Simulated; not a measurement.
How long does r²SCAN take for C4H8O2S2?

C4H8O2S2 (SMILES CSC1CCS1(=O)=O) has 16 atoms, and is taken here as neutral and with spin multiplicity 1. A run at the r²SCAN-D4/def2-SVP level (160 basis functions) took 2.6 s, on 4 threads of an Arm Neoverse V1. Every run below took under ten seconds.

Neighbour distances: S–O 1.43 Å, C–S 1.80 to 1.85 Å, C–C 1.53 Å, C–H 1.08 to 1.09 Å. Single points, run with an electronic-structure code. Each one ran with 4 threads of an Arm Neoverse V1.

Method     Basis                     Energy (hartree)  Wall time  Notes
r²SCAN-D4  def2-SVP (160 functions)  −1103.28717       2.6 s      no search from other starts
HF         STO-3G (56 functions)     −1087.93391       0.26 s

No cost ratio is given, since the runs differ in settings.

The r²SCAN-D4/def2-SVP run was launched with:
    dft run input.yaml --threads 4 --pin off --max-ram 7830MiB --events-out events.jsonl --progress --plain --runs-dir runs

Times are wall-clock times, each measured once on a host shared with other jobs, which makes it rough. The times of the program are those of a development build of December 2026. Unless noted, its times include a search for a lower state from other starts. The results hold for the settings shown, and need not be converged.
